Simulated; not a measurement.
# Timings for In31O47F: PBE and r²SCAN

The system is a supercell of composition In31O47F with a charge of −1 per cell. A run at the r²SCAN level (79 atoms, 1×1×1 k mesh) took 53 s, on 8 threads of an Arm Neoverse V2. Every run below took under a minute.

Cell: 79 atoms, edges of 10.289 Å, angles of 90°, 13.79 Å³ per atom. Single points with forces, computed with an electronic-structure code. Settings: a 1×1×1 k mesh; spin-polarised; total moment held.
- PBE (plane waves to 420 eV with PAW (an earlier set); started from an earlier run): 2.4 s on one NVIDIA H100 GPU and 4 threads of an AMD EPYC 7R13 (Zen 3); gap 0.04 eV, largest force 0.045 eV/Å, net moment 1.00 μB
- r²SCAN (plane waves to 500 eV with PAW (an earlier set)): 53 s on 8 threads of an Arm Neoverse V2; gap 0.07 eV, largest force 0.350 eV/Å, net moment 1.00 μB
- r²SCAN (plane waves to 500 eV with PAW (an earlier set)): 3.5 s on one NVIDIA H100 GPU and 4 threads of an AMD EPYC 7R13 (Zen 3); gap 0.07 eV, largest force 0.350 eV/Å, net moment 1.00 μB

No ratio to PBE is drawn for r²SCAN (CPU) or r²SCAN (GPU), since the runs differ in hardware or settings.

The r²SCAN (CPU) run was launched with `dft run input.yaml --threads 8 --pin off --max-ram 19783MiB --backend cpu --events-out ev --progress --plain --runs-dir out`.

Times are wall-clock times, each measured once on a shared host, where other jobs can slow it. Other jobs may have used the GPU too. The times of the program are those of a development build of December 2026. With spin, its times can include a search for a lower state. Gaps lie between the cell's highest filled and lowest empty level on the k mesh. Results belong to these settings; their convergence is not shown here.
